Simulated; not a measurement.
# The cost of calculations on C2H3CaP

C2H3CaP (SMILES PC#[C][CaH]) has 7 atoms, and is taken here as neutral and with spin multiplicity 1. A run at the r²SCAN-D4/def2-SVP level (85 basis functions) finished in 1.9 s, on 2 threads of an Arm Neoverse V1. Every run below took under ten seconds.

Neighbour distances include: Ca–C 2.24 Å, C–P 1.77 Å, C–C 1.22 Å, Ca–H 1.76 Å. Single points, computed with an electronic-structure code. Hardware for each run: 2 threads of an Arm Neoverse V1.

| Method | Basis | Energy (hartree) | Wall time | Notes |
| --- | --- | --- | --- | --- |
| r²SCAN-D4 | def2-SVP (85 functions) | −1096.48601 | 1.9 s | no search from other starts |
| HF | STO-3G (35 functions) | −1083.25956 | 0.14 s |  |

No cost ratio is given, since the runs differ in settings.

The r²SCAN-D4/def2-SVP run was launched with `dft run input.yaml --threads 2 --pin off --max-ram 4350MiB --events-out events.jsonl --progress --plain --runs-dir runs`.

Times are wall-clock times, each measured once on a host shared with other jobs, which makes it rough. The times of the program are those of a development build of December 2026. Unless noted, its times include a search for a lower state from other starts. The results hold for the settings shown, and need not be converged.
